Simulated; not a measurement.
# What PBE and r²SCAN cost for TaGa62O96

The system is a supercell of composition TaGa62O96 with a charge of +1 per cell. A run at the r²SCAN level (159 atoms, 1×1×1 k mesh) took 8.2 s, on one NVIDIA H100 GPU and 4 threads of an AMD EPYC 7R13 (Zen 3). Every run below took under ten seconds.

Cell: 159 atoms, edges of 12.456, 12.333 and 11.754 Å, angles of 90°, 103.7° and 90°, 11.03 Å³ per atom. Single points with forces, run with an electronic-structure code. Settings: a 1×1×1 k mesh; no spin polarisation. Each one ran with one NVIDIA H100 GPU and 4 threads of an AMD EPYC 7R13 (Zen 3).

| Method | Basis | Gap (eV) | Largest force (eV/Å) | Wall time | Notes |
| --- | --- | --- | --- | --- | --- |
| PBE | PAW (an earlier set), 420 eV | 0.02 | 0.026 | 4.2 s | started from an earlier run |
| r²SCAN | PAW (an earlier set), 500 eV | 0.03 | 0.428 | 8.2 s |  |

No cost ratio is given, since the runs differ in settings.

Times are wall-clock times, each measured once on a shared host, where other jobs can slow it. Other jobs may have used the GPU too. The program was a development build of December 2026, and later builds may differ in speed. Gaps lie between the cell's highest filled and lowest empty level on the k mesh. Results belong to these settings; their convergence is not shown here.
